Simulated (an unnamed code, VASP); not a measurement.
# How long does r²SCAN take for KCaI3?

The system is a crystal of composition KCaI3. A relaxation of cell and atoms at the r²SCAN+rVV10 level (10 atoms, 6×6×4 k mesh) took 1.9 min in the unnamed code, on 4 threads of an Arm Neoverse V1.

Starting cell: 10 atoms, space group P6_3/mmc, edges of 8.194, 8.194 and 7.440 Å, angles of 90°, 90° and 120°, 43.26 Å³ per atom. Relaxation of cell and atoms, run with the unnamed code. Settings: plane waves to 500 eV with PAW; a 6×6×4 k mesh; no spin polarisation. r²SCAN+rVV10 took 1.9 min on 4 threads of an Arm Neoverse V1. Result: relaxed volume 43.85 Å³/atom, gap 3.53 eV.

The cell is the same as at the start above. Single point with forces and stress, computed with VASP 6.6.1. Settings: plane waves to 500 eV with PAW (Ca_sv, I, K_sv); a 6×6×6 k mesh; no spin polarisation; PBEsol. Result: gap 2.97 eV, pressure 0.1 GPa, largest force 0.018 eV/Å.

The r²SCAN+rVV10 run was launched with `dft run input.yaml --threads 4 --pin off --max-ram 4608MiB --backend cpu --events-out ev --progress --plain --runs-dir out`.

Each time is the wall time of a single run on a host shared with other jobs, which makes it rough. The unnamed code was a development build of December 2026, and later builds may differ in speed. Gaps are read on the k mesh, which can miss the band edges. Results belong to these settings; their convergence is not shown here.
